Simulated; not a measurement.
# How long does CCSD(T) take for C3H7BSSi?

C3H7BSSi has 13 atoms, and is taken here as neutral and with spin multiplicity 1. A run at the CCSD(T)/def2-TZVPP level (306 basis functions) took 7.4 min, on 4 threads of an Intel Xeon at 2.6 GHz. Every run below took under ten minutes.

Neighbour distances include: C–S 1.81 Å, B–S 2.02 Å, Si–C 1.90 Å, B–Si 2.02 Å. Single points, computed with an electronic-structure code. Each run used 4 threads of an Intel Xeon at 2.6 GHz.

| Method | Basis | Energy (hartree) | Correlation energy (hartree) | HOMO–LUMO gap (eV) | Dipole (D) | Wall time | Notes |
| --- | --- | --- | --- | --- | --- | --- | --- |
| PBE-D4 | def2-TZVPP (306 functions) | −830.54156 | – | 3.97 | 3.16 | 3.3 s | also forces |
| r²SCAN-D4 | def2-TZVPP (306 functions) | −830.90951 | – | 4.36 | 3.20 | 5.5 s | also forces |
| PBE0-D4 | def2-TZVPP (306 functions) | −830.61702 | – | 6.03 | – | 3.8 s |  |
| ωB97M-V | def2-TZVPP (306 functions) | −830.93027 | – | 10.17 | 3.19 | 13 s | also forces |
| ωB97X-V | def2-TZVPP (306 functions) | −830.89866 | – | 10.48 | – | 9.0 s |  |
| B2PLYP | def2-TZVPP (306 functions) | −830.66066 | – | – | – | 8.0 s | 14 frozen orbitals |
| MP2 | def2-QZVPP (578 functions) | −829.77103 | −0.94894 | – | – | 32 s | 14 frozen orbitals |
| CCSD(T) | def2-TZVPP (306 functions) | −829.79166 | −0.99555 | – | – | 7.4 min | 14 frozen orbitals |

With matching settings and hardware, r²SCAN-D4/def2-TZVPP took about 1.7 times as long as PBE-D4/def2-TZVPP, and ωB97M-V/def2-TZVPP about 3.9 times. No ratio to PBE-D4/def2-TZVPP is drawn for the other higher levels, since the runs differ in settings.

The CCSD(T)/def2-TZVPP run was launched with `dft run in.yaml --threads 4 --pin off --events-out ev --progress --plain --max-ram 10444MiB`.

Times are wall-clock times, each measured once on a shared host, where other jobs can slow it. The times of the program are those of a development build of December 2026. Unless noted, its times include a search for a lower state from other starts. Results belong to these settings; their convergence is not shown here.
